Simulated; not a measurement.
# Timings for K7Ta8SnO24: PBEsol and HSE06

The system is a supercell of composition K7Ta8SnO24 with a charge of +2 per cell. A run at the HSE06 level (40 atoms, 1×1×1 shifted k mesh) finished in 2.8 min, on 7 threads of an Arm Neoverse V2. Every run below took under five minutes.

Starting cell: 40 atoms, edges of 7.971 Å, angles of 90°, 12.66 Å³ per atom. Relaxation of the atoms, run with an electronic-structure code. Further output: populations. Settings: plane waves to 420 eV with PAW; a 1×1×1 shifted k mesh; spin-polarised; symmetry off. PBEsol took 1.7 min on 7 threads of an Arm Neoverse V2. Result: gap 0.44 eV, net moment 1.00 μB.

Cell: 40 atoms, edges of 7.971 Å, angles of 90°, 12.66 Å³ per atom. Its atoms' positions may differ from those above. Single point with forces, populations and analysis of states, run with an electronic-structure code. Settings: plane waves to 420 eV with PAW; a 1×1×1 shifted k mesh; spin-polarised; symmetry off. HSE06 took 2.8 min on 7 threads of an Arm Neoverse V2. Result: gap 1.57 eV, largest force 0.652 eV/Å, net moment 1.00 μB.

The forces show that the atoms are well away from equilibrium.

The HSE06 run was launched with `dft run in.yaml --threads 7 --pin off --max-ram 13300MiB --runs-dir r --events-out ev --progress --plain`.

Each time is the wall time of a single run on a host shared with other jobs, which makes it rough. The program was a development build of December 2026, and later builds may differ in speed. With spin, its times can include a search for a lower state. Gaps lie between the cell's highest filled and lowest empty level on the k mesh. The 1×1×1 mesh is coarse, and a denser one would cost more. Results belong to these settings; their convergence is not shown here.
